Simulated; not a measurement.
# CH4BCl: results and run times by method

CH4BCl has 7 atoms, and is taken here as neutral and with spin multiplicity 1. A run at the CCSD(T)/def2-TZVPP level (160 basis functions) took 21 s, on 2 threads of an Arm Neoverse V1. Every run below took under a minute.

Neighbour distances include: C–Cl 1.83 Å, B–Cl 2.17 Å, B–C 1.56 Å, C–H 1.09 Å. Single points, run with an electronic-structure code. Settings: def2-TZVPP (160 functions). Hardware for each run: 2 threads of an Arm Neoverse V1.
- PBE-D4: 1.6 s; energy −525.28476 hartree
- r²SCAN-D4: 3.5 s; energy −525.49787 hartree
- B3LYP-D4: 2.1 s; energy −525.60413 hartree
- PBE0-D4: 2.1 s; energy −525.33665 hartree, HOMO–LUMO gap 8.46 eV
- ωB97M-V: 7.0 s; energy −525.50744 hartree
- CCSD(T) (7 frozen orbitals): 21 s; energy −524.92422 hartree, correlation energy −0.53506 hartree

At the same numerical settings on the same kind of machine, r²SCAN-D4 took about 2.2 times as long as PBE-D4, ωB97M-V about 4.4 times and CCSD(T) about 13 times.

The CCSD(T) run was launched with `dft run in.yaml --threads 2 --pin off --events-out ev --progress --plain --max-ram 4352MiB`.

Times are wall-clock times, each measured once on a host shared with other jobs, which makes it rough. The program was a development build of December 2026, and later builds may differ in speed. Unless noted, its times include a search for a lower state from other starts. The results hold for the settings shown, and need not be converged.
